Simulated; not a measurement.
# Timings for Li8H8: PBE, PBE0 and more

Li8H8 has 16 atoms, and is taken here with a charge of +1 and with spin multiplicity 2. A run at the PBE0-D4/def2-TZVP level (160 basis functions) finished in 4.2 s, on 4 threads of an Arm Neoverse V2, building on an earlier run. Every run below took under ten seconds.

Neighbour distances: Li–Li 2.49 to 3.15 Å, Li–H 1.78 to 1.87 Å. Single points, computed with an electronic-structure code. Settings: def2-TZVP (160 functions); unrestricted; no search from other starts; started from an earlier run. Each one ran with 4 threads of an Arm Neoverse V2.

| Method | Energy (hartree) | Wall time |
| --- | --- | --- |
| PBE-D4 | −64.62729 | 3.4 s |
| r²SCAN-D4 | −64.78484 | 7.5 s |
| PBE0-D4 | −64.65717 | 4.2 s |

No ratio to PBE-D4 is drawn for r²SCAN-D4 or PBE0-D4, because of a start from an earlier run.

The PBE0-D4 run was launched with `dft run in.yaml --threads 4 --pin off --events-out ev --progress --plain --max-ram 3916MiB`.

Each time is the wall time of a single run on a shared host, where other jobs can slow it. The program was a development build of December 2026, and later builds may differ in speed. Results belong to these settings; their convergence is not shown here.
